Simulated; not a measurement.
# What LC-ωPBE and revPBE0 cost for C2H3BO2

C2H3BO2 has 8 atoms, and is taken here with a charge of +1 and with spin multiplicity 2. A run at the revPBE0/def2-TZVPP level (197 basis functions) took 11 s, on 2 threads of an Intel Xeon Platinum 8488C (Sapphire Rapids). Every run below took under a minute.

Neighbour distances include: C–O 1.20 to 1.48 Å, B–O 1.56 Å, C–C 1.45 Å, B–C 1.53 to 1.65 Å. Single point, run with an electronic-structure code. Settings: def2-mTZVP (114 functions); unrestricted. LC-ωPBE took 7.5 s on 2 threads of an Intel Xeon Platinum 8488C (Sapphire Rapids). Result: energy −252.78903 hartree.

Another geometry was used too. Neighbour distances include: C–O 1.27 to 1.68 Å, B–O 1.57 Å, C–C 1.49 Å, B–C 1.61 to 1.73 Å. The geometry need not be a minimum. Single point with forces, run with an electronic-structure code. Settings: def2-TZVPP (197 functions); unrestricted. revPBE0 took 11 s on 2 threads of an Intel Xeon Platinum 8488C (Sapphire Rapids). Result: energy −252.80094 hartree.

The revPBE0/def2-TZVPP run was launched with `dft run in.yaml --threads 2 --pin off --events-out ev --progress --plain --max-ram 4352MiB`.

Times are wall-clock times, each measured once on a host shared with other jobs, which makes it rough. The program was a development build of December 2026, and later builds may differ in speed. Unless noted, its times include a search for a lower state from other starts. The results hold for the settings shown, and need not be converged.
